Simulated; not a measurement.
# How long does MP2 take for As5Te?

As5Te has 6 atoms, and is taken here with a charge of −1 and with spin multiplicity 1. A run at the MP2/def2-SVPD level (225 basis functions) took 16 s, on 4 threads of an Arm Neoverse V1, building on an earlier run.

Neighbour distances: As–Te 2.52 Å, As–As 2.44 to 2.54 Å. Single points, run with an electronic-structure code. Settings: no search from other starts; core potential; started from an earlier run. Each run used 4 threads of an Arm Neoverse V1.

| Method | Basis | Energy (hartree) | Correlation energy (hartree) | HOMO–LUMO gap (eV) | Wall time | Notes |
| --- | --- | --- | --- | --- | --- | --- |
| PBE-D4 | def2-TZVPD (329 functions) | −11446.01153 | – | 1.52 | 13 s | also forces |
| r²SCAN-D4 | def2-TZVPD (329 functions) | −11447.72310 | – | 1.76 | 22 s |  |
| B3LYP-D4 | def2-TZVPD (329 functions) | −11447.96164 | – | 2.58 | 25 s |  |
| PBE0-D4 | def2-TZVPD (329 functions) | −11446.32975 | – | 2.94 | 33 s |  |
| r²SCAN0-D4 | def2-TZVPD (329 functions) | −11447.62091 | – | 3.10 | 38 s |  |
| MP2 | def2-SVPD (225 functions) | −11438.10459 | −1.31972 | – | 16 s | 49 frozen orbitals |

No ratio to PBE-D4/def2-TZVPD is drawn for the higher levels, since the runs differ in settings.

The MP2/def2-SVPD run was launched with `dft run in.yaml --threads 4 --pin off --events-out ev --progress --plain --max-ram 4787MiB`.

Times are wall-clock times, each measured once on a shared host, where other jobs can slow it. The program was a development build of December 2026, and later builds may differ in speed. The results hold for the settings shown, and need not be converged.
